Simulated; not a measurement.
# Timings for ZnAl16N16: PBE, HSE06 and more

The system is a supercell of composition ZnAl16N16 with a charge of +1 per cell. A run at the HSE06 level (33 atoms, 1×1×1 shifted k mesh) needed 34 s, on 8 threads of an Arm Neoverse V1, building on an earlier run.

Cell: 33 atoms, edges of 6.260, 6.260 and 10.035 Å, angles of 90°, 90° and 120°, 10.32 Å³ per atom. Single points with forces, computed with an electronic-structure code. Settings: a 1×1×1 shifted k mesh; spin-polarised; total moment held. Each run used 8 threads of an Arm Neoverse V1.

| Method | Basis | Gap (eV) | Largest force (eV/Å) | Net moment (μB) | Wall time | Notes |
| --- | --- | --- | --- | --- | --- | --- |
| PBE | PAW (an earlier set), 550 eV | 0.64 | 0.035 | 1.00 | 4.7 s |  |
| r²SCAN | PAW (an earlier set), 500 eV | 1.21 | 0.175 | 1.00 | 7.9 s |  |
| HSE06 | PAW (an earlier set), 420 eV | 1.75 | 0.195 | 1.00 | 34 s | started from an earlier run; also populations, field gradients and analysis of states |

No ratio to PBE is drawn for r²SCAN or HSE06, since the runs differ in settings. At one k point in this cell, the results of HSE06 may be off.

The HSE06 run was launched with `dft run input.yaml --threads 8 --pin off --max-ram 18841MiB --backend cpu --events-out ev --progress --plain --runs-dir out`.

Each time is the wall time of a single run on a shared host, where other jobs can slow it. The times of the program are those of a development build of December 2026. With spin, its times can include a search for a lower state. Gaps lie between the cell's highest filled and lowest empty level on the k mesh. The 1×1×1 mesh is coarse, and a denser one would cost more. The results hold for the settings shown, and need not be converged.
